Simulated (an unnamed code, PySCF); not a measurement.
# C2H7Al: results and run times by method

C2H7Al has 10 atoms, and is taken here as neutral and with spin multiplicity 1. A run at the CCSD(T)/def2-TZVPP level (202 basis functions) needed 36 s in the unnamed code, on 2 threads of an AMD EPYC 7R13 (Zen 3).

Neighbour distances: Al–C 1.96 Å, C–C 1.53 Å, Al–H 1.59 Å, C–H 1.09 to 1.10 Å. Single points, computed with the unnamed code. Each one ran with 2 threads of an AMD EPYC 7R13 (Zen 3).

| Method | Basis | Energy (hartree) | Correlation energy (hartree) | HOMO–LUMO gap (eV) | Wall time | Notes |
| --- | --- | --- | --- | --- | --- | --- |
| BLYP-D4 | def2-TZVPP (202 functions) | −322.82856 | – | – | 2.5 s |  |
| PBE-D4 | def2-TZVPP (202 functions) | −322.61042 | – | – | 2.0 s |  |
| B97M-V | def2-TZVPP (202 functions) | −322.81813 | – | – | 7.5 s |  |
| r²SCAN-D4 | def2-TZVPP (202 functions) | −322.78609 | – | – | 3.5 s |  |
| HF | STO-3G (26 functions) | −317.89312 | – | – | 0.15 s |  |
| B3LYP-D4 | def2-TZVPP (202 functions) | −322.91161 | – | – | 2.4 s |  |
| PBE0-D4 | def2-TZVPP (202 functions) | −322.65291 | – | 6.24 | 2.6 s |  |
| ωB97M-V | def2-TZVPP (202 functions) | −322.79097 | – | – | 7.0 s |  |
| B2PLYP | def2-TZVPP (202 functions) | −322.66877 | – | – | 4.7 s | 7 frozen orbitals |
| MP2 | def2-QZVPP (394 functions) | −322.22951 | −0.47145 | – | 21 s | 7 frozen orbitals |
| RPA@PBE | def2-TZVPP (202 functions) | −322.51729 | −0.80268 | – | 4.3 s | 7 frozen orbitals |
| CCSD(T) | def2-TZVPP (202 functions) | −322.25012 | −0.50327 | – | 36 s | 7 frozen orbitals |

At the same numerical settings on the same kind of machine, B2PLYP/def2-TZVPP took about 2.4 times as long as PBE-D4/def2-TZVPP, RPA@PBE/def2-TZVPP about 2.2 times and CCSD(T)/def2-TZVPP about 18 times. No ratio to PBE-D4/def2-TZVPP is drawn for MP2/def2-QZVPP, since the runs differ in settings.

Neighbour distances: Al–C 1.96 Å, C–C 1.53 Å, Al–H 1.59 Å, C–H 1.09 to 1.10 Å. Single points, computed with PySCF 2.14.0. Settings: def2-TZVPP (202 functions); density fitting. Hardware for each run: 2 threads of an AMD EPYC 7R43 (Zen 3).

| Method | Energy (hartree) | Correlation energy (hartree) | HOMO–LUMO gap (eV) | Dipole (D) | Notes |
| --- | --- | --- | --- | --- | --- |
| PBE-D4 | −322.61050 | – | 4.22 | 0.83 |  |
| r²SCAN-D4 | −322.78618 | – | 4.83 | 0.81 |  |
| ωB97M-V | −322.79105 | – | 10.02 | 0.77 |  |
| B2PLYP | −322.66876 | – | – | – | 7 frozen orbitals |
| MP2 | −322.18990 | −0.44306 | – | – | 7 frozen orbitals |
| CCSD(T) | −322.25044 | −0.50360 | – | – | 7 frozen orbitals |

MP2 gives 88 % of the correlation energy of CCSD(T).

Neighbour distances at the start: Al–C 2.00 Å, C–C 1.54 Å, Al–H 1.55 Å, C–H 1.09 to 1.10 Å. Geometry optimisations, run with the unnamed code. Settings: def2-TZVP (141 functions); no search from other starts.

| Method | Energy (hartree) | HOMO–LUMO gap (eV) | Dipole (D) | Wall time | Hardware |
| --- | --- | --- | --- | --- | --- |
| r²SCAN-D4 | −322.78234 | 4.78 | 0.90 | 16 s | 2 threads, Arm Neoverse V1 |
| PBE0-D4 | −322.64974 | 6.17 | 0.87 | 3.4 s | 4 threads, Arm Neoverse V2 |

No cost ratio is given, since the runs differ in hardware.

The CCSD(T)/def2-TZVPP (unnamed code) run was launched with `dft run in.yaml --threads 2 --pin off --events-out ev --progress --plain --max-ram 4352MiB`.

Each time is the wall time of a single run on a host shared with other jobs, which makes it rough. The unnamed code was a development build of December 2026, and later builds may differ in speed. Unless noted, its times include a search for a lower state from other starts. The results hold for the settings shown, and need not be converged.
